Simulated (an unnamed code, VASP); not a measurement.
# Timings for W17InSe35: PBE, r²SCANh and more

The system is a supercell of composition W17InSe35 with a charge of +1 per cell. A run at the r²SCANh level (53 atoms, 1×1×1 k mesh) took 23 min in VASP, on one NVIDIA H100 GPU and 4 MPI ranks on an AMD EPYC 7R13 (Zen 3).

Cell: 53 atoms, edges of 9.750, 9.750 and 12.826 Å, angles of 90°, 90° and 120°, 19.92 Å³ per atom. Single points with forces and stress, computed with VASP 6.6.1. Settings: a 1×1×1 k mesh; no spin polarisation.

| Method | Basis | Largest force (eV/Å) | Wall time | Hardware | Notes |
| --- | --- | --- | --- | --- | --- |
| PBE | PAW (In_d, Se, W_sv), 400 eV | 0.056 | 4.7 min | 1 MPI rank, AMD EPYC (Zen 5) |  |
| r²SCANh | PAW (In_d, Se, W_sv), 440 eV | 0.521 | 23 min | 1 × NVIDIA H100 + 4 MPI ranks, AMD EPYC 7R13 (Zen 3) | PRECFOCK = Fast; also fields on a grid |

No cost ratio is given, since the runs differ in hardware and settings. The time of r²SCANh includes a first step with PBE, which took 5.2 min. A busy host probably lengthened the run of r²SCANh.

Cell: 53 atoms, edges of 9.750, 9.750 and 12.826 Å, angles of 90°, 90° and 120°, 19.92 Å³ per atom. Its atoms' positions may differ from those above. Single points with forces, computed with the unnamed code. Settings: no spin polarisation. Each one ran with one NVIDIA H100 GPU and 2 threads of an AMD EPYC 7R13 (Zen 3).

| Method | Basis | k mesh | Gap (eV) | Largest force (eV/Å) |
| --- | --- | --- | --- | --- |
| PBE | PAW (an earlier set), 420 eV | 2×2×2 shifted | none | 0.405 |
| r²SCAN | PAW (an earlier set), 500 eV | 1×1×1 shifted | 0.22 | 0.458 |

Each step of the r²SCANh run was launched with `mpirun -np 4 vasp_gam > vasp.out`.

Times are wall-clock times, each measured once on a host shared with other jobs, which makes it rough. Other jobs may have used the GPU too. Gaps lie between the cell's highest filled and lowest empty level on the k mesh. The 1×1×1 mesh is coarse, and a denser one would cost more. Results belong to these settings; their convergence is not shown here.
